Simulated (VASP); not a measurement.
# How long does r²SCAN take for La?

The system is a crystal of composition La. A run at the r²SCAN level (1 atom, 11×11×11 k mesh) took 81 s in VASP, with 1 MPI rank on an Intel Xeon. Every run below took under five minutes.

Cell: 1 atom, space group Pm-3m, edges of 3.318 Å, angles of 90°, 36.51 Å³ per atom. Single points, computed with VASP 6.6.1. Settings: an 11×11×11 k mesh; no spin polarisation.

| Method | Basis | Gap (eV) | Pressure (GPa) | Wall time | Hardware | Notes |
| --- | --- | --- | --- | --- | --- | --- |
| PBE | PAW (La), 500 eV | none | 0.0 | 15 s | 1 MPI rank, Intel Xeon Platinum 8481C (Sapphire Rapids) | also fields on a grid |
| PBEsol | PAW (La), 500 eV | none | −2.1 | 19 s | 1 MPI rank, Intel Xeon Platinum 8481C (Sapphire Rapids) |  |
| r²SCAN | PAW (La), 550 eV | none | −0.6 | 81 s | 1 MPI rank, Intel Xeon |  |

No ratio to PBE is drawn for r²SCAN, since the runs differ in hardware and settings. The time of r²SCAN includes a first step with PBE, which took 18 s.

Each step of the r²SCAN run was launched with `mpirun -np 1 vasp_std > vasp.out`.

Times are wall-clock times, each measured once on a host shared with other jobs, which makes it rough. The results hold for the settings shown, and need not be converged.
